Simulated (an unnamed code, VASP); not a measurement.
# Timings for Nb2GeSb4: r²SCAN

The system is a crystal of composition Nb2GeSb4. A relaxation of cell and atoms at the r²SCAN+rVV10 level (7 atoms, 6×6×4 k mesh) needed 3.2 min in the unnamed code, on 4 threads of an Arm Neoverse V2.

Starting cell: 7 atoms, space group C2/m, edges of 8.620, 8.620 and 5.770 Å, angles of 105.5°, 105.5° and 23.8°, 23.79 Å³ per atom. Relaxation of cell and atoms, run with the unnamed code. Further output: fields on a grid. Settings: plane waves to 500 eV with PAW; a 6×6×4 k mesh; no spin polarisation. r²SCAN+rVV10 took 3.2 min on 4 threads of an Arm Neoverse V2. Result: relaxed volume 24.55 Å³/atom, no gap.

The cell is the same as at the start above. Single point with forces and stress, run with VASP 6.6.1. Settings: plane waves to 520 eV with PAW (Ge_d, Nb_sv, Sb); a 6×6×4 k mesh; no spin polarisation; PBEsol. Result: no gap, pressure 0.0 GPa, largest force 0.012 eV/Å.

The r²SCAN+rVV10 run was launched with `dft run input.yaml --threads 4 --pin off --max-ram 4608MiB --backend cpu --events-out ev --progress --plain --runs-dir out`.

Times are wall-clock times, each measured once on a shared host, where other jobs can slow it. The unnamed code was a development build of December 2026, and later builds may differ in speed. The results hold for the settings shown, and need not be converged.
